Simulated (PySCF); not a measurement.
# TiHSI3: results and run times by method

TiHSI3 has 6 atoms, and is taken here as neutral and with spin multiplicity 1. A run at the CCSD(T)/def2-SVP level (132 basis functions) needed 8.1 min in PySCF, on 2 threads of an AMD EPYC 7R43 (Zen 3). Every run below took under ten minutes.

Neighbour distances: Ti–I 2.52 to 2.54 Å, Ti–S 2.25 Å, S–H 1.35 Å. Single points, run with PySCF 2.14.0. Settings: density fitting; core potential. Each run used 2 threads of an AMD EPYC 7R43 (Zen 3).

| Method | Basis | Energy (hartree) | Correlation energy (hartree) | HOMO–LUMO gap (eV) | Dipole (D) | Wall time | Notes |
| --- | --- | --- | --- | --- | --- | --- | --- |
| PBE-D4 | def2-TZVPP (270 functions) | −2141.22983 | – | 2.17 | 0.35 | 54 s |  |
| SVWN5 | def2-TZVPP (270 functions) | −2137.04514 | – | 2.11 | 0.39 | 47 s |  |
| r²SCAN-D4 | def2-TZVPP (270 functions) | −2141.93928 | – | 2.47 | 0.43 | 77 s |  |
| B3LYP-D4 | def2-TZVPP (270 functions) | −2141.96242 | – | 3.62 | 0.44 | 31 s |  |
| PBE0-D4 | def2-TZVPP (270 functions) | −2141.33250 | – | 4.04 | 0.47 | 30 s |  |
| ωB97M-V | def2-TZVPP (270 functions) | −2141.47489 | – | 8.01 | 0.60 | 2.9 min |  |
| PBE-QIDH | def2-TZVPP (270 functions) | −2140.67703 | – | – | – | 44 s | 22 frozen orbitals |
| MP2 | def2-TZVPP (270 functions) | −2138.85288 | −2.14952 | – | – | 20 s | 22 frozen orbitals |
| CCSD(T) | def2-SVP (132 functions) | −2137.30664 | −0.89643 | – | – | 8.1 min | 22 frozen orbitals |

On like hardware and at like settings, ωB97M-V/def2-TZVPP took about 3.3 times as long as PBE-D4/def2-TZVPP, PBE-QIDH/def2-TZVPP about 0.83 times and MP2/def2-TZVPP about 0.38 times. A ratio under one can come from fewer iterations or a quieter host. No ratio to PBE-D4/def2-TZVPP is drawn for CCSD(T)/def2-SVP, since the runs differ in settings.

The CCSD(T)/def2-SVP run was launched with `python input.py`.

Times are wall-clock times, each measured once on a host shared with other jobs, which makes it rough. Results belong to these settings; their convergence is not shown here.
